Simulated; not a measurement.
# The cost of calculations on C5H9

C5H9 (SMILES [CH2+]C1(C)CC1) has 14 atoms, and is taken here with a charge of +1 and with spin multiplicity 1. A run at the r²SCAN-D4/def2-SVP level (115 basis functions) finished in 1.6 s, on 2 threads of an Arm Neoverse V2. Every run below took under ten seconds.

Neighbour distances: C–C 1.36 to 1.62 Å, C–H 1.08 to 1.09 Å. Single points, run with an electronic-structure code. Each run used 2 threads of an Arm Neoverse V2.

| Method | Basis | Energy (hartree) | Wall time | Notes |
| --- | --- | --- | --- | --- |
| r²SCAN-D4 | def2-SVP (115 functions) | −195.34012 | 1.6 s | no search from other starts |
| HF | STO-3G (34 functions) | −191.97868 | 0.14 s |  |

No cost ratio is given, since the runs differ in settings.

The r²SCAN-D4/def2-SVP run was launched with `dft run input.yaml --threads 2 --pin off --max-ram 4350MiB --events-out events.jsonl --progress --plain --runs-dir runs`.

Times are wall-clock times, each measured once on a host shared with other jobs, which makes it rough. The program was a development build of December 2026, and later builds may differ in speed. Unless noted, its times include a search for a lower state from other starts. The results hold for the settings shown, and need not be converged.
